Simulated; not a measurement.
# The cost of calculations on SiH3S3F

SiH3S3F (SMILES F[Si](S)(S)S) has 8 atoms, and is taken here as neutral and with spin multiplicity 3, which need not be its ground state. A run at the PBE0/def2-TZVPD level (248 basis functions) needed 57 s, on 2 threads of an Arm Neoverse V1.

Neighbour distances: Si–S 2.12 to 2.13 Å, Si–F 1.62 Å, S–H 1.35 Å. Single point, run with an electronic-structure code. Settings: def2-TZVPD (248 functions); unrestricted. PBE0 took 57 s on 2 threads of an Arm Neoverse V1. Result: energy −1585.14724 hartree.

Another geometry was used too. Neighbour distances: Si–S 2.14 to 2.15 Å, Si–F 1.61 Å, S–H 1.32 to 1.33 Å. Single point, run with an electronic-structure code. Settings: def2-SVP (101 functions); unrestricted; no search from other starts. r²SCAN-D4 took 5.4 s on 2 threads of an Arm Neoverse V1. Result: energy −1584.97908 hartree.

The PBE0/def2-TZVPD run was launched with `dft run input.yaml --threads 2 --pin off --max-ram 5220MiB --events-out events.jsonl --progress --plain --runs-dir runs`.

Each time is the wall time of a single run on a shared host, where other jobs can slow it. The times of the program are those of a development build of December 2026. Unless noted, its times include a search for a lower state from other starts. The results hold for the settings shown, and need not be converged.
